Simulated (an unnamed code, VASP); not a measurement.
# Timings for SnO: PBE, G₀W₀@PBE and more

The system is a crystal of composition SnO. A run at the G₀W₀@PBE level (2 atoms, 4×4×4 k mesh) took 3.0 min in VASP, with 1 MPI rank on an Intel Xeon Platinum 8259CL (Cascade Lake).

Cell: 2 atoms, space group Pm-3m, edges of 3.103 Å, angles of 90°, 14.94 Å³ per atom. Single points, run with VASP 6.6.1. Settings: no spin polarisation.

| Method | Basis | k mesh | Gap (eV) | Pressure (GPa) | Wall time | Hardware | Notes |
| --- | --- | --- | --- | --- | --- | --- | --- |
| LDA | PAW (O, Sn_d), 520 eV | 8×8×8 | none | −5.5 | 10 s | 1 MPI rank, Intel Xeon Platinum 8259CL (Cascade Lake) |  |
| PBE | PAW (O, Sn_d), 520 eV | 8×8×8 | none | 2.9 | 12 s | 1 MPI rank, Intel Xeon Platinum 8259CL (Cascade Lake) |  |
| r²SCAN | PAW (O, Sn_d), 520 eV | 8×8×8 | 0.01 | 0.1 | 45 s | 1 MPI rank, Intel Xeon Platinum 8259CL (Cascade Lake) |  |
| HSE06 | PAW (O, Sn_d), 520 eV | 6×6×6 | 0.72 | −0.7 | 50 min | 1 MPI rank, Intel Xeon Platinum 8375C (Ice Lake) | also fields on a grid |
| PBE0 | PAW (O, Sn_d), 520 eV | 6×6×6 | 1.34 | −0.7 | 69 min | 1 MPI rank, Intel Xeon Platinum 8259CL (Cascade Lake) |  |
| G₀W₀@LDA | PAW (O_GW, Sn_d_GW), 500 eV | 4×4×4 | 0.37 | – | 88 s | 1 MPI rank, Intel Xeon 6975P-C (Granite Rapids) | 70 bands; screening to 80 eV; PRECFOCK = Fast |
| G₀W₀@PBE | PAW (O_GW, Sn_d_GW), 500 eV | 4×4×4 | 0.20 | – | 3.0 min | 1 MPI rank, Intel Xeon Platinum 8259CL (Cascade Lake) | 70 bands; screening to 80 eV; PRECFOCK = Fast |

With matching settings and hardware, r²SCAN took about 3.7 times as long as PBE. No ratio to PBE is drawn for the other higher levels, since the runs differ in hardware or settings. The 0.37 eV of G₀W₀@LDA is a quasiparticle gap; its starting point has 0.42 eV. The times of r²SCAN, HSE06 and PBE0 include a first step with PBE, which took 9.4 s, 7.0 s and 17 s. Of the 3.0 min for G₀W₀@PBE, the GW step itself took 2.5 min.

Starting cell: 2 atoms, space group Pm-3m, edges of 3.131 Å, angles of 90°, 15.35 Å³ per atom. Relaxations of cell and atoms, computed with the unnamed code. Settings: plane waves to 420 eV with PAW; no spin polarisation.

| Method | k mesh | Relaxed volume (Å³/atom) | Gap (eV) |
| --- | --- | --- | --- |
| PBE | 18×18×18 | 15.36 | none |
| PBE0 | 5×5×5 | 14.82 | 2.55 |

The starting cell is the same as at the start just above. Relaxations of cell and atoms, computed with VASP 6.6.1. Settings: plane waves to 600 eV with PAW (O, Sn_d); an 8×8×8 k mesh; no spin polarisation. Each run used 1 MPI rank on an Intel Xeon Platinum 8259CL (Cascade Lake).

| Method | Relaxed volume (Å³/atom) | Gap (eV) | Wall time |
| --- | --- | --- | --- |
| LDA | 14.22 | none | 67 s |
| r²SCAN | 14.96 | 0.02 | 4.9 min |

No ratio is drawn from the two times, because of possibly different numbers of steps. The cell relaxes to 14.96 Å³ per atom with r²SCAN, against 14.22 with LDA. The time of r²SCAN includes a first step with PBE, which took 28 s.

Each step of the G₀W₀@PBE run was launched with `mpirun -np 1 vasp_std > vasp.out`.

Each time is the wall time of a single run on a shared host, where other jobs can slow it. The unnamed code was a development build of December 2026. Gaps are read on the k mesh, which can miss the band edges. Results belong to these settings; their convergence is not shown here.
